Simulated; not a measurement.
# How long does RPA@PBE take for KBr2?

KBr2 has 3 atoms, and is taken here with a charge of −1 and with spin multiplicity 5, which need not be its ground state. A run at the RPA@PBE/def2-TZVPD level (150 basis functions) finished in 81 s, on 4 threads of an Intel Xeon at 2.5 GHz, building on an earlier run. Every run below took under five minutes.

No bond of normal length joins K, Br and Br, which come within 4.29 Å. Single points, computed with an electronic-structure code. Settings: def2-TZVPD (150 functions); unrestricted; no search from other starts; started from an earlier run. Hardware for each run: 4 threads of an Intel Xeon at 2.5 GHz.

| Method | Energy (hartree) | Correlation energy (hartree) | Wall time | Notes |
| --- | --- | --- | --- | --- |
| PBE-D4 | −5747.13607 | – | 78 s |  |
| r²SCAN-D4 | −5748.05390 | – | 97 s |  |
| HF | −5743.93882 | – | 62 s |  |
| CAM-B3LYP-D4 | −5748.40482 | – | 1.7 min |  |
| LC-ωPBE | −5747.27613 | – | 34 s |  |
| PBE0-D4 | −5747.36526 | – | 60 s |  |
| MP2 | −5744.59444 | −0.65563 | 87 s | 23 frozen orbitals |
| RPA@PBE | −5744.94806 | −1.04453 | 81 s | 23 frozen orbitals |

No ratio to PBE-D4 is drawn for the higher levels, because of a start from an earlier run. The highest filled level lies above zero in at least one run, where the extra charge is then held only by the finite basis.

The RPA@PBE run was launched with `dft run in.yaml --threads 4 --pin off --events-out ev --progress --plain --max-ram 3916MiB`.

Times are wall-clock times, each measured once on a shared host, where other jobs can slow it. The program was a development build of December 2026, and later builds may differ in speed. Results belong to these settings; their convergence is not shown here.
